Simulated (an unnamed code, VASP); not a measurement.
What r²SCAN cost for Mg2GeSe3

The system is a crystal of composition Mg2GeSe3. A relaxation of cell and atoms at the r²SCAN+rVV10 level (6 atoms, 4×4×4 k mesh) took 36 min in VASP, with 1 MPI rank on an AMD EPYC 9R45 (Zen 5).

Starting cell: 6 atoms, space group R-3m, edges of 5.260 Å, angles of 86.1°, 24.09 Å³ per atom. Relaxation of cell and atoms, run with VASP 6.6.1. Settings: plane waves to 600 eV with PAW (Ge_d, Mg, Se); a 4×4×4 k mesh; no spin polarisation. r²SCAN+rVV10 took 36 min with 1 MPI rank on an AMD EPYC 9R45 (Zen 5). Result: relaxed volume 26.00 Å³/atom, no gap.

The time of r²SCAN+rVV10 includes a first step with PBE, which took 26 s.

Starting cell: 12 atoms, space group P1, edges of 5.269, 5.222 and 10.393 Å, angles of 85.6°, 86° and 85.8°, 23.65 Å³ per atom. Relaxation of cell and atoms, computed with the unnamed code. Further output: fields on a grid. Settings: plane waves to 420 eV with PAW; a 4×4×2 k mesh; no spin polarisation; PBEsol. Result: relaxed volume 24.86 Å³/atom, gap 1.06 eV.

Each step of the r²SCAN+rVV10 run was launched with:
    mpirun -np 1 vasp_std > vasp.out

Each time is the wall time of a single run on a host shared with other jobs, which makes it rough. Gaps are read on the k mesh, which can miss the band edges. The results hold for the settings shown, and need not be converged.
